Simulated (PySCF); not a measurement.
# How long does CCSD(T) take for K2?

K2 (SMILES [K][K]) has 2 atoms, and is taken here as neutral and with spin multiplicity 3, which need not be its ground state. A run at the CCSD(T)/def2-TZVP level (66 basis functions) needed 23 s in PySCF, on 1 thread of an Arm Neoverse V2. Every run below took under a minute.

Neighbour distances: K–K 3.39 Å. Single points, run with PySCF 2.14.0. Settings: unrestricted. Each one ran with 1 thread of an Arm Neoverse V2.

| Method | Basis | Energy (hartree) | Correlation energy (hartree) | Wall time | Notes |
| --- | --- | --- | --- | --- | --- |
| PBE | def2-TZVP (66 functions) | −1199.36561 | – | 6.9 s |  |
| SVWN5 | def2-TZVP (66 functions) | −1196.34601 | – | 3.9 s |  |
| TPSS | def2-TZVP (66 functions) | −1199.83112 | – | 14 s |  |
| r²SCAN | def2-TZVP (66 functions) | −1199.72505 | – | 14 s |  |
| HF | 3-21G (34 functions) | −1192.28056 | – | 0.70 s |  |
| B3LYP | def2-TZVP (66 functions) | −1199.83174 | – | 7.2 s |  |
| CAM-B3LYP | def2-TZVP (66 functions) | −1199.84237 | – | 10 s |  |
| PBE0 | def2-TZVP (66 functions) | −1199.46056 | – | 6.9 s |  |
| B2PLYP | def2-TZVP (66 functions) | −1199.50149 | – | 7.5 s | 10 frozen orbitals |
| CCSD(T) | def2-TZVP (66 functions) | −1198.63369 | −0.35141 | 23 s | 10 frozen orbitals |

With matching settings and hardware, PBE0/def2-TZVP took about as long as PBE/def2-TZVP, B2PLYP/def2-TZVP about 1.1 times as long and CCSD(T)/def2-TZVP about 3.3 times as long.

The CCSD(T)/def2-TZVP run was launched with `OMP_NUM_THREADS=1 python input.py`.

Times are wall-clock times, each measured once on a host shared with other jobs, which makes it rough. The results hold for the settings shown, and need not be converged.
